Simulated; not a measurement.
# How long does r²SCAN take for Ga4Sb3As?

The system is a periodic cell of composition Ga4Sb3As. A relaxation of cell and atoms at the r²SCAN level (16 atoms, 4×4×4 k mesh) finished in 2.3 min, on 8 threads of an Intel Xeon 6975P-C (Granite Rapids). Every run below took under five minutes.

Starting cell: 16 atoms, space group P1, edges of 7.330, 7.330 and 8.464 Å, angles of 90°, 106.8° and 99.6°, 26.80 Å³ per atom. Relaxations of cell and atoms, computed with an electronic-structure code. Settings: a 4×4×4 k mesh; no spin polarisation.

| Method | Basis | Relaxed volume (Å³/atom) | Gap (eV) | Wall time | Hardware |
| --- | --- | --- | --- | --- | --- |
| PBE | PAW (an earlier set), 420 eV | 28.35 | none | 70 s | 8 threads, AMD EPYC 9R45 (Zen 5) |
| PBEsol | PAW (an earlier set), 420 eV | 27.02 | none | 50 s | 8 threads, AMD EPYC 9R45 (Zen 5) |
| r²SCAN | PAW (an earlier set), 500 eV | 27.21 | 0.41 | 2.3 min | 8 threads, Intel Xeon 6975P-C (Granite Rapids) |

No ratio to PBE is drawn for r²SCAN, since the runs differ in hardware and settings.

The r²SCAN run was launched with `dft run input.yaml --threads 8 --pin off --max-ram 22528MiB --backend cpu --events-out ev --progress --plain --runs-dir out`.

Each time is the wall time of a single run on a shared host, where other jobs can slow it. The times of the program are those of a development build of December 2026. Gaps are read on the k mesh, which can miss the band edges. The results hold for the settings shown, and need not be converged.
